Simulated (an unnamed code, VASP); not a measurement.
# PBE and PBE0 for ScBr3

The system is a crystal of composition ScBr3.

Cell: 8 atoms, space group R-3, edges of 8.209 Å, angles of 49.1°, 36.26 Å³ per atom. Single points, computed with the unnamed code. Settings: a 6×6×6 k mesh; no spin polarisation. Each run used 1 thread of an Intel Xeon Platinum 8259CL (Cascade Lake).

| Method | Basis | Gap (eV) | Pressure (GPa) | Largest force (eV/Å) | Wall time | Notes |
| --- | --- | --- | --- | --- | --- | --- |
| PBE | PAW, 420 eV | 3.13 | – | – | 91 s | started from an earlier run; also bands on a path |
| r²SCAN | PAW, 500 eV | 3.55 | −0.6 | 0.070 | 57 s | also forces and stress |

No cost ratio is given, since the runs differ in settings.

Another cell: 8 atoms, space group R-3, edges of 6.627, 6.627 and 7.245 Å, angles of 117.2°, 117.2° and 60°, 29.25 Å³ per atom. Single point with forces, stress and fields on a grid, computed with VASP 6.6.1. Settings: plane waves to 400 eV with PAW (Br, Sc_sv); a 2×2×2 k mesh; no spin polarisation; PBE0. Result: gap 4.62 eV, pressure −0.4 GPa, largest force 0.479 eV/Å.

PBE0 includes a first step with PBE.

Starting cell: 8 atoms, space group R-3, edges of 6.626, 6.626 and 7.244 Å, angles of 117.2°, 117.2° and 60°, 29.23 Å³ per atom. Relaxation of cell and atoms, run with the unnamed code. Settings: plane waves to 500 eV with PAW; a 4×4×4 k mesh; no spin polarisation. r²SCAN took 5.3 min on 1 thread of an Arm Neoverse N1. Result: relaxed volume 31.86 Å³/atom, gap 3.46 eV.

Each step of the PBE0 run was launched with `mpirun -np 1 vasp_std > vasp.out`.

Each time is the wall time of a single run on a shared host, where other jobs can slow it. The unnamed code was a development build of December 2026, and later builds may differ in speed. Gaps are read on the k mesh, which can miss the band edges. Results belong to these settings; their convergence is not shown here.
